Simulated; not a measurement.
The cost of calculations on CH3Zr

CH3Zr has 5 atoms, and is taken here with a charge of +1 and with spin multiplicity 5, which need not be its ground state. A run at the CCSDT(Q)/def2-SVP level (60 basis functions) took 3.0 min, on 1 thread of an Arm Neoverse V2.

Neighbour distances: Zr–C 2.52 Å, C–H 1.09 Å. Single points, run with an electronic-structure code. Settings: def2-SVP (60 functions); unrestricted; core potential. Hardware for each run: 1 thread of an Arm Neoverse V2.

Method    Energy (hartree)  Correlation energy (hartree)  Wall time  Notes
PBE       −86.42918         –                             23 s
revPBE    −86.51560         –                             22 s
B97M-V    −86.49801         –                             1.8 min
r²SCAN    −86.48953         –                             52 s
HF        −85.78590         –                             2.7 s
B3LYP     −86.50405         –                             8.0 s
PBE0      −86.42693         –                             8.0 s
ωB97M-V   −86.36723         –                             44 s
B2PLYP    −86.27706         –                             12 s       5 frozen orbitals
RPA@PBE   −86.08207         −0.31245                      30 s       5 frozen orbitals
CCSD(T)   −85.95892         −0.17302                      77 s       5 frozen orbitals
CCSDT(Q)  −85.95963         −0.17373                      3.0 min    5 frozen orbitals

No ratio to PBE is drawn for the higher levels, because of searches for a lower state. CCSDT(Q) lies 0.71 millihartree below CCSD(T).

The CCSDT(Q) run was launched with:
    dft run in.yaml --threads 1 --pin off --events-out ev --progress --plain --max-ram 2393MiB

Each time is the wall time of a single run on a host shared with other jobs, which makes it rough. The program was a development build of December 2026, and later builds may differ in speed. Unless noted, its times include a search for a lower state from other starts. Results belong to these settings; their convergence is not shown here.
